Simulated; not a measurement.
# What r²SCAN and PBE0 cost for CH5NOSn

CH5NOSn (SMILES [H][O+]=[SnH][NH][CH2-]) has 9 atoms, and is taken here as neutral and with spin multiplicity 3, which need not be its ground state. A run at the PBE0/def2-TZVPD level (215 basis functions) took 32 s, on 2 threads of an Arm Neoverse N1. Every run below took under a minute.

Neighbour distances include: Sn–O 2.07 Å, Sn–N 2.41 Å, C–N 1.27 Å, Sn–H 1.81 Å. Single point, run with an electronic-structure code. Settings: def2-TZVPD (215 functions); unrestricted; core potential. PBE0 took 32 s on 2 threads of an Arm Neoverse N1. Result: energy −385.14920 hartree.

Another geometry was used too. Neighbour distances include: Sn–O 2.06 Å, Sn–N 2.54 Å, C–N 1.25 Å, Sn–H 1.91 Å. Single point, computed with an electronic-structure code. Settings: def2-SVP (93 functions); unrestricted; no search from other starts; core potential. r²SCAN-D4 took 6.3 s on 2 threads of an Arm Neoverse N1. Result: energy −385.09800 hartree.

The PBE0/def2-TZVPD run was launched with `dft run input.yaml --threads 2 --pin off --max-ram 4350MiB --events-out events.jsonl --progress --plain --runs-dir runs`.

Each time is the wall time of a single run on a host shared with other jobs, which makes it rough. The program was a development build of December 2026, and later builds may differ in speed. Unless noted, its times include a search for a lower state from other starts. Results belong to these settings; their convergence is not shown here.
